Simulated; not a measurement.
# RuAl6: results and run times by method

RuAl6 has 7 atoms, and is taken here as neutral and with spin multiplicity 1. A run at the CCSD(T)/def2-SVP level (139 basis functions) finished in 42 s, on 4 threads of an AMD EPYC 7R43 (Zen 3), building on an earlier run.

Neighbour distances: Ru–Al 2.35 to 2.55 Å, Al–Al 2.52 to 2.82 Å. Single points, run with an electronic-structure code. Settings: no search from other starts; core potential; started from an earlier run. Each one ran with 4 threads of an AMD EPYC 7R43 (Zen 3).

| Method | Basis | Energy (hartree) | Correlation energy (hartree) | HOMO–LUMO gap (eV) | Dipole (D) | Wall time | Notes |
| --- | --- | --- | --- | --- | --- | --- | --- |
| PBE-D4 | def2-TZVP (262 functions) | −1548.88089 | – | 0.55 | – | 3.6 s |  |
| B97M-V | def2-TZVP (262 functions) | −1549.21492 | – | 0.66 | – | 15 s |  |
| r²SCAN-D4 | def2-TZVP (262 functions) | −1549.48933 | – | 0.65 | – | 8.5 s |  |
| PBE0-D4 | def2-TZVP (262 functions) | −1548.91558 | – | 1.66 | 2.18 | 13 s | also forces |
| ωB97M-V | def2-TZVP (262 functions) | −1549.38730 | – | 4.50 | – | 21 s |  |
| MP2 | def2-TZVP (262 functions) | −1546.73464 | −1.21472 | – | – | 41 s | 30 frozen orbitals |
| RPA@PBE | def2-TZVP (262 functions) | −1546.98769 | −1.54318 | – | – | 9.0 s | 30 frozen orbitals |
| CCSD(T) | def2-SVP (139 functions) | −1545.96602 | −0.97607 | – | – | 42 s | 30 frozen orbitals |

No ratio to PBE-D4/def2-TZVP is drawn for the higher levels, because of different settings or a start from an earlier run.

The CCSD(T)/def2-SVP run was launched with `dft run in.yaml --threads 4 --pin off --events-out ev --progress --plain --max-ram 4787MiB`.

Times are wall-clock times, each measured once on a host shared with other jobs, which makes it rough. The times of the program are those of a development build of December 2026. The results hold for the settings shown, and need not be converged.
